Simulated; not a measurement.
# CH3FOS2 at 2 levels of theory: results, times and hardware

CH3FOS2 (SMILES CSS(=O)F) has 8 atoms, and is taken here as neutral and with spin multiplicity 1. A run at the r²SCAN-D4/def2-SVP level (93 basis functions) finished in 3.3 s, on 1 thread of an Arm Neoverse V2. Every run below took under ten seconds.

Neighbour distances include: S–S 2.13 Å, S–F 1.69 Å, S–O 1.43 Å, C–S 1.81 Å. Single points, computed with an electronic-structure code. Hardware for each run: 1 thread of an Arm Neoverse V2.

| Method | Basis | Energy (hartree) | Wall time | Notes |
| --- | --- | --- | --- | --- |
| r²SCAN-D4 | def2-SVP (93 functions) | −1010.74330 | 3.3 s | no search from other starts |
| HF | STO-3G (36 functions) | −997.18226 | 0.24 s |  |

No cost ratio is given, since the runs differ in settings.

The r²SCAN-D4/def2-SVP run was launched with `dft run input.yaml --threads 1 --pin off --max-ram 2610MiB --events-out events.jsonl --progress --plain --runs-dir runs`.

Each time is the wall time of a single run on a host shared with other jobs, which makes it rough. The times of the program are those of a development build of December 2026. Unless noted, its times include a search for a lower state from other starts. Results belong to these settings; their convergence is not shown here.
